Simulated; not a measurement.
# What PBE and PBE0 cost for C3H9Ge

C3H9Ge has 13 atoms, and is taken here with a charge of −1 and with spin multiplicity 3, which need not be its ground state. A run at the PBE0-D4/def2-TZVPD level (246 basis functions) finished in 82 s, on 2 threads of an Arm Neoverse V1. Every run below took under five minutes.

Neighbour distances: Ge–C 2.07 Å, C–H 1.10 to 1.11 Å. Single points, computed with an electronic-structure code. Settings: def2-TZVPD (246 functions); unrestricted; no search from other starts. Hardware for each run: 2 threads of an Arm Neoverse V1.
- PBE-D4 (started from an earlier run): 33 s; energy −2196.20813 hartree
- r²SCAN-D4 (started from an earlier run): 74 s; energy −2196.59944 hartree
- PBE0-D4: 82 s; energy −2196.27652 hartree

No ratio to PBE-D4 is drawn for r²SCAN-D4 or PBE0-D4, because of different settings or a start from an earlier run. The highest filled level lies above zero in at least one run, where the extra charge is then held only by the finite basis.

The PBE0-D4 run was launched with `dft run in.yaml --threads 2 --pin off --events-out ev --progress --plain --max-ram 4352MiB`.

Each time is the wall time of a single run on a host shared with other jobs, which makes it rough. The times of the program are those of a development build of December 2026. The results hold for the settings shown, and need not be converged.
